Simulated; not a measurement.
Ga8Se5S3 at 2 levels of theory: results, times and hardware

The system is a crystal of composition Ga8Se5S3. A run at the HSE06 level (16 atoms, 4×4×1 k mesh) needed 4.0 min, on 4 threads of an Arm Neoverse V2. Every run below took under five minutes.

Cell: 16 atoms, space group Pm, edges of 7.403, 3.703 and 15.820 Å, angles of 90°, 89.8° and 120°, 23.47 Å³ per atom. Single points with bands on a path, run with an electronic-structure code. Settings: plane waves to 420 eV with PAW; a 4×4×1 k mesh; no spin polarisation. Each one ran with 4 threads of an Arm Neoverse V2.

Method      Gap (eV)  Pressure (GPa)  Largest force (eV/Å)  Wall time  Notes
PBE-D3(BJ)  1.13      0.1             0.024                 14 s       also forces and stress
HSE06       2.00      –               –                     4.0 min    also fields on a grid

No cost ratio is given, since the runs differ in settings. From PBE-D3(BJ) to HSE06 the gap goes from 1.13 to 2.00 eV.

The HSE06 run was launched with:
    dft run input.yaml --threads 4 --pin off --max-ram 10240MiB --backend cpu --events-out ev --progress --plain --runs-dir out

Each time is the wall time of a single run on a shared host, where other jobs can slow it. The times of the program are those of a development build of December 2026. Gaps are read on the k mesh, which can miss the band edges. Results belong to these settings; their convergence is not shown here.
